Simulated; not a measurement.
What PBE and RPA@PBE cost for C48H24ClMnN8

C48H24ClMnN8 has 82 atoms, and is taken here as neutral and with spin multiplicity 5, which need not be its ground state. A run at the RPA@PBE/def2-SVP level (953 basis functions) finished in 28 s, on one NVIDIA H100 GPU and 11 threads of an AMD EPYC 7R13 (Zen 3), building on an earlier run. Every run below took under a minute.

Neighbour distances include: Mn–Cl 2.28 Å, Mn–N 1.99 Å, C–N 1.32 to 1.38 Å, C–C 1.39 to 1.46 Å. Single points, run with an electronic-structure code. Settings: unrestricted; no search from other starts. Each one ran with one NVIDIA H100 GPU and 11 threads of an AMD EPYC 7R13 (Zen 3).

Method     Basis                       Energy (hartree)  Correlation energy (hartree)  Dipole (D)  Wall time  Notes
PBE-D4     def2-TZVP (1962 functions)  −3890.88021       –                             –           19 s       density fitting; started from an earlier run
r²SCAN-D4  def2-TZVP (1962 functions)  −3892.69300       –                             3.78        27 s       density fitting; started from an earlier run; also forces
HF         STO-3G (331 functions)      −3832.25999       –                             –           7.0 s
PBE0-D4    def2-TZVP (1962 functions)  −3891.00095       –                             –           38 s       density fitting; started from an earlier run
MP2        def2-SVP (953 functions)    −3882.26204       −7.36410                      –           41 s       66 frozen orbitals; started from an earlier run
RPA@PBE    def2-SVP (953 functions)    −3886.19650       −11.97745                     –           28 s       66 frozen orbitals; started from an earlier run

No ratio to PBE-D4/def2-TZVP is drawn for the higher levels, because of different settings or a start from an earlier run. ⟨S²⟩ of the unrestricted determinant reaches 15.37, against 6.00 for a pure spin state.

The RPA@PBE/def2-SVP run was launched with:
    dft run in.yaml --threads 11 --pin off --events-out ev --progress --plain --max-ram 110592MiB --backend cuda --devices 0, --max-vram 75GiB

Times are wall-clock times, each measured once on a shared host, where other jobs can slow it. The times of the program are those of a development build of December 2026. Results belong to these settings; their convergence is not shown here.
